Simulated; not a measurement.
# SnSi3O8: results and run times by method

The system is a crystal of composition SnSi3O8. A relaxation of cell and atoms at the r²SCAN level (12 atoms, 6×6×6 k mesh) finished in 70 s, on 2 threads of an Intel Xeon Platinum 8488C (Sapphire Rapids). Every run below took under five minutes.

Starting cell: 12 atoms, space group Immm, edges of 5.157 Å, angles of 107.2°, 107.2° and 114.2°, 8.75 Å³ per atom. Relaxation of cell and atoms, computed with an electronic-structure code. Settings: plane waves to 500 eV with PAW; a 6×6×6 k mesh; no spin polarisation. r²SCAN took 70 s on 2 threads of an Intel Xeon Platinum 8488C (Sapphire Rapids). Result: relaxed volume 8.86 Å³/atom, gap 4.56 eV.

Starting cell: 12 atoms, space group Immm, edges of 5.216 Å, angles of 107.1°, 107.1° and 114.3°, 9.05 Å³ per atom. Relaxation of cell and atoms, computed with an electronic-structure code. Settings: plane waves to 420 eV with PAW; a 6×6×6 k mesh; no spin polarisation. PBE took 67 s on 2 threads of an Intel Xeon at 2.7 GHz. Result: relaxed volume 9.17 Å³/atom, gap 3.29 eV.

The r²SCAN run was launched with `dft run input.yaml --threads 2 --pin off --max-ram 5120MiB --backend cpu --events-out ev --progress --plain --runs-dir out`.

Times are wall-clock times, each measured once on a host shared with other jobs, which makes it rough. The program was a development build of December 2026, and later builds may differ in speed. Gaps are read on the k mesh, which can miss the band edges. The results hold for the settings shown, and need not be converged.
